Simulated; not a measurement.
CH7FN2Si at 2 levels of theory: results, times and hardware

CH7FN2Si (SMILES CN[SiH](N)F) has 12 atoms, and is taken here as neutral and with spin multiplicity 3, which need not be its ground state. A run at the LC-ωPBE/def2-TZVPD level (257 basis functions) needed 35 s, on 4 threads of an Intel Xeon 6975P-C (Granite Rapids).

Neighbour distances include: Si–F 1.61 Å, Si–N 1.69 to 1.70 Å, C–N 1.45 Å, Si–H 1.48 Å. Single point with forces, computed with an electronic-structure code. Settings: def2-TZVPD (257 functions); unrestricted. LC-ωPBE took 35 s on 4 threads of an Intel Xeon 6975P-C (Granite Rapids). Result: energy −540.94050 hartree, dipole 4.90 D.

Another geometry was used too. Neighbour distances include: Si–F 1.62 Å, Si–N 1.71 Å, C–N 1.44 Å, Si–H 1.45 Å. Single point, computed with an electronic-structure code. Settings: def2-SVP (109 functions); unrestricted; no search from other starts. r²SCAN-D4 took 4.5 s on 2 threads of an Arm Neoverse V1. Result: energy −540.59618 hartree.

The LC-ωPBE/def2-TZVPD run was launched with:
    dft run in.yaml --threads 4 --pin off --events-out ev --progress --plain --max-ram 10444MiB

Each time is the wall time of a single run on a shared host, where other jobs can slow it. The times of the program are those of a development build of December 2026. Unless noted, its times include a search for a lower state from other starts. Results belong to these settings; their convergence is not shown here.
